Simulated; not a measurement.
Timings for MgLaPt: PBE and r²SCAN

The system is a crystal of composition MgLaPt. A relaxation of cell and atoms at the r²SCAN level (9 atoms, 5×5×8 k mesh) needed 4.7 min, on 2 threads of an AMD EPYC 7R43 (Zen 3), building on an earlier run. Every run below took under five minutes.

Starting cell: 9 atoms, space group P-62m, edges of 7.592, 7.592 and 4.182 Å, angles of 90°, 90° and 60°, 23.19 Å³ per atom. Relaxation of cell and atoms, computed with an electronic-structure code. Further output: DOS, Bader charges, populations and fields on a grid. Settings: plane waves to 500 eV with PAW; a 5×5×8 k mesh; no spin polarisation; started from an earlier run. r²SCAN took 4.7 min on 2 threads of an AMD EPYC 7R43 (Zen 3). Result: relaxed volume 23.56 Å³/atom, no gap.

Another cell: 9 atoms, space group P-62m, edges of 7.761, 7.761 and 4.151 Å, angles of 90°, 90° and 60°, 24.06 Å³ per atom. Single point with forces and stress, computed with an electronic-structure code. Settings: plane waves to 420 eV with PAW; a 3×3×4 k mesh; no spin polarisation. PBE took 4.9 s on 1 thread of an AMD EPYC 9R45 (Zen 5). Result: no gap, pressure −0.7 GPa, largest force 0.181 eV/Å.

The r²SCAN run was launched with:
    dft run input.yaml --threads 2 --pin off --max-ram 2560MiB --backend cpu --events-out ev --progress --plain --runs-dir out

Each time is the wall time of a single run on a shared host, where other jobs can slow it. The times of the program are those of a development build of December 2026. The results hold for the settings shown, and need not be converged.
